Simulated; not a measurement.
Timings for AlSi15C15N: r²SCAN and HSE06

The system is a periodic cell of composition AlSi15C15N. A run at the HSE06 level (96 atoms, 1×1×1 k mesh) took 3.4 min, on 7 threads of an Arm Neoverse V2.

Cell: 96 atoms, space group P1, edges of 9.241, 10.670 and 10.102 Å, angles of 90°, 10.38 Å³ per atom. Single points with forces, populations and analysis of states, run with an electronic-structure code. Settings: a 1×1×1 k mesh; no spin polarisation. Each one ran with 7 threads of an Arm Neoverse V2.

Method  Basis        Gap (eV)  Largest force (eV/Å)  Wall time
r²SCAN  PAW, 500 eV  2.17      0.212                 27 s
HSE06   PAW, 420 eV  2.75      0.218                 3.4 min

No ratio is drawn from the two times, since the runs differ in settings.

The HSE06 run was launched with:
    dft run in.yaml --threads 7 --pin off --max-ram 13300MiB --runs-dir r --events-out ev --progress --plain

Times are wall-clock times, each measured once on a host shared with other jobs, which makes it rough. The times of the program are those of a development build of December 2026. Gaps are read on the k mesh, which can miss the band edges. The results hold for the settings shown, and need not be converged.
